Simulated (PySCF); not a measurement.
The cost of calculations on C5H4F4S

C5H4F4S (SMILES CC(F)C(=C=S)C(F)(F)F) has 14 atoms, and is taken here as neutral and with spin multiplicity 1. A TDDFT calculation at the PBE0/def2-SVPD level (251 basis functions) took 74 s in PySCF, on 1 thread of an Intel Xeon Platinum 8259CL (Cascade Lake). Every run below took under five minutes.

Neighbour distances: C–S 1.54 Å, C–F 1.34 to 1.37 Å, C–C 1.31 to 1.52 Å, C–H 1.09 to 1.10 Å. TDDFT calculations with polarisability, computed with PySCF 2.14.0 (with in-house routines). Settings: def2-SVPD (251 functions); density fitting. Each one ran with 1 thread of an Intel Xeon Platinum 8259CL (Cascade Lake).

Method     Lowest singlet excitation (eV)  HOMO–LUMO gap (eV)  Wall time  Notes
BHandHLYP  2.49                            6.25                85 s       6 singlets and 5 triplets; also fields on a grid
PBE0       2.45                            4.23                74 s       6 singlets and 2 triplets

No ratio is drawn from the two times, since the runs differ in settings.

Each time is the wall time of a single run on a shared host, where other jobs can slow it. The results hold for the settings shown, and need not be converged.
